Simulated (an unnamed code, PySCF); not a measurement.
# The cost of calculations on CH5AlO

CH5AlO has 8 atoms, and is taken here as neutral and with spin multiplicity 1. A run at the CCSD(T)/def2-TZVPP level (174 basis functions) needed 21 s in the unnamed code, on 2 threads of an Arm Neoverse V2.

Neighbour distances include: Al–O 1.96 Å, Al–C 1.95 Å, C–O 1.52 Å, Al–H 1.58 to 1.59 Å. Single points, run with the unnamed code. Hardware for each run: 2 threads of an Arm Neoverse V2.

| Method | Basis | Energy (hartree) | Correlation energy (hartree) | HOMO–LUMO gap (eV) | Dipole (D) | Wall time | Notes |
| --- | --- | --- | --- | --- | --- | --- | --- |
| LDA | def2-TZVPP (174 functions) | −356.79834 | – | 4.84 | – | 0.90 s |  |
| revPBE-D4 | def2-TZVPP (174 functions) | −358.71436 | – | 4.93 | – | 1.4 s |  |
| B97M-V | def2-TZVPP (174 functions) | −358.71701 | – | 5.45 | – | 6.5 s |  |
| r²SCAN-D4 | def2-TZVPP (174 functions) | −358.70192 | – | 5.63 | 2.58 | 3.6 s | also forces |
| HSE06-D4 | def2-TZVPP (174 functions) | −358.53433 | – | 6.27 | – | 1.9 s |  |
| PBE0-D4 | def2-TZVPP (174 functions) | −358.54687 | – | 7.04 | – | 1.8 s |  |
| r²SCAN0-D4 | def2-TZVPP (174 functions) | −358.68188 | – | 7.51 | – | 3.2 s |  |
| PBE-QIDH | def2-TZVPP (174 functions) | −358.44020 | – | – | – | 2.9 s | 7 frozen orbitals |
| MP2 | def2-QZVPP (334 functions) | −358.13964 | −0.54121 | – | – | 9.5 s | 7 frozen orbitals |
| RPA@PBE | def2-TZVPP (174 functions) | −358.40215 | −0.85369 | – | – | 2.7 s | 7 frozen orbitals |
| CCSD(T) | def2-TZVPP (174 functions) | −358.13884 | −0.55333 | – | – | 21 s | 7 frozen orbitals |

With matching settings and hardware, PBE-QIDH/def2-TZVPP took about 2.0 times as long as revPBE-D4/def2-TZVPP, RPA@PBE/def2-TZVPP about 1.9 times and CCSD(T)/def2-TZVPP about 14 times. No ratio to revPBE-D4/def2-TZVPP is drawn for r²SCAN-D4/def2-TZVPP or MP2/def2-QZVPP, since the runs differ in settings.

Another geometry was used too. Neighbour distances include: Al–O 1.96 Å, Al–C 1.96 Å, C–O 1.52 Å, Al–H 1.58 to 1.59 Å. Single point, run with PySCF 2.14.0. Settings: ma-def2-TZVP (141 functions); density fitting with aug-cc-pvtz-jkfit. G₀W₀@XLYP result: HOMO–LUMO gap 9.95 eV.

The GW gap is that between quasiparticle levels.

The CCSD(T)/def2-TZVPP run was launched with `dft run in.yaml --threads 2 --pin off --events-out ev --progress --plain --max-ram 4352MiB`.

Times are wall-clock times, each measured once on a host shared with other jobs, which makes it rough. The times of the unnamed code are those of a development build of December 2026. Unless noted, its times include a search for a lower state from other starts. Results belong to these settings; their convergence is not shown here.
